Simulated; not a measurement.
# AlBSi2H8O: results and run times by method

AlBSi2H8O (SMILES BO[SiH2][SiH2][AlH2]) has 13 atoms, and is taken here as neutral and with spin multiplicity 1. A geometry optimisation at the PBE0/STO-3G level (45 basis functions) took 69 s, on 1 thread of an Intel Xeon 6975P-C (Granite Rapids). Every run below took under five minutes.

Neighbour distances at the start include: Si–Si 2.31 Å, Al–Si 2.33 Å, Si–O 1.69 Å, B–O 1.42 Å. Geometry optimisations, computed with an electronic-structure code.

| Method | Basis | Energy (hartree) | Dipole (D) | Wall time | Hardware |
| --- | --- | --- | --- | --- | --- |
| PBE-D4 | def2-SVP (122 functions) | −925.46120 | 1.60 | 54 s | 4 threads, Arm Neoverse V2 |
| PBE0 | STO-3G (45 functions) | −914.93953 | 1.48 | 69 s | 1 thread, Intel Xeon 6975P-C (Granite Rapids) |

No cost ratio is given, since the runs differ in hardware and settings.

The PBE0/STO-3G run was launched with `dft run input.yaml --threads 1 --pin off --max-ram 2048MiB --backend cpu --events-out ev --progress --plain --runs-dir out`.

Each time is the wall time of a single run on a shared host, where other jobs can slow it. The times of the program are those of a development build of December 2026. Unless noted, its times include a search for a lower state from other starts. The results hold for the settings shown, and need not be converged.
